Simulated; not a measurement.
C3H4BFN2 at 2 levels of theory: results, times and hardware

C3H4BFN2 (SMILES Bc1n[nH]cc1F) has 11 atoms, and is taken here as neutral and with spin multiplicity 1. A run at the r²SCAN-D4/def2-SVP level (118 basis functions) took 2.1 s, on 2 threads of an Intel Xeon Platinum 8259CL (Cascade Lake). Every run below took under ten seconds.

Neighbour distances include: C–F 1.34 Å, N–N 1.31 Å, C–N 1.34 to 1.36 Å, C–C 1.37 to 1.42 Å. Single points, computed with an electronic-structure code. Each run used 2 threads of an Intel Xeon Platinum 8259CL (Cascade Lake).

Method     Basis                     Energy (hartree)  HOMO–LUMO gap (eV)  Wall time  Notes
r²SCAN-D4  def2-SVP (118 functions)  −350.42084        4.09                2.1 s      no search from other starts
HF         STO-3G (39 functions)     −344.38309        –                   0.32 s

No ratio is drawn from the two times, since the runs differ in settings.

The r²SCAN-D4/def2-SVP run was launched with:
    dft run input.yaml --threads 2 --pin off --max-ram 5220MiB --events-out events.jsonl --progress --plain --runs-dir runs

Times are wall-clock times, each measured once on a shared host, where other jobs can slow it. The program was a development build of December 2026, and later builds may differ in speed. Unless noted, its times include a search for a lower state from other starts. The results hold for the settings shown, and need not be converged.
